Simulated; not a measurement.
# MgSiH2O: results and run times by method

MgSiH2O (SMILES [Mg][O][SiH2]) has 5 atoms, and is taken here as neutral and with spin multiplicity 3, which need not be its ground state. A run at the CCSD(T)/def2-TZVPP level (133 basis functions) needed 75 s, on 1 thread of an Arm Neoverse V2. Every run below took under five minutes.

Neighbour distances: Si–O 1.64 Å, Mg–O 1.82 Å, Si–H 1.51 Å. Single points, run with an electronic-structure code. Settings: unrestricted. Each one ran with 1 thread of an Arm Neoverse V2.
- PBE0 (def2-TZVPD, 136 functions; also forces): 6.9 s; energy −565.73756 hartree, dipole 3.54 D
- CCSD(T) (def2-TZVPP, 133 functions; 7 frozen orbitals): 75 s; energy −565.21012 hartree, correlation energy −0.55777 hartree

No ratio is drawn from the two times, since the runs differ in settings.

The CCSD(T)/def2-TZVPP run was launched with `dft run input.yaml --threads 1 --pin off --max-ram 2610MiB --events-out events.jsonl --progress --plain --runs-dir runs`.

Each time is the wall time of a single run on a host shared with other jobs, which makes it rough. The program was a development build of December 2026, and later builds may differ in speed. Unless noted, its times include a search for a lower state from other starts. Results belong to these settings; their convergence is not shown here.
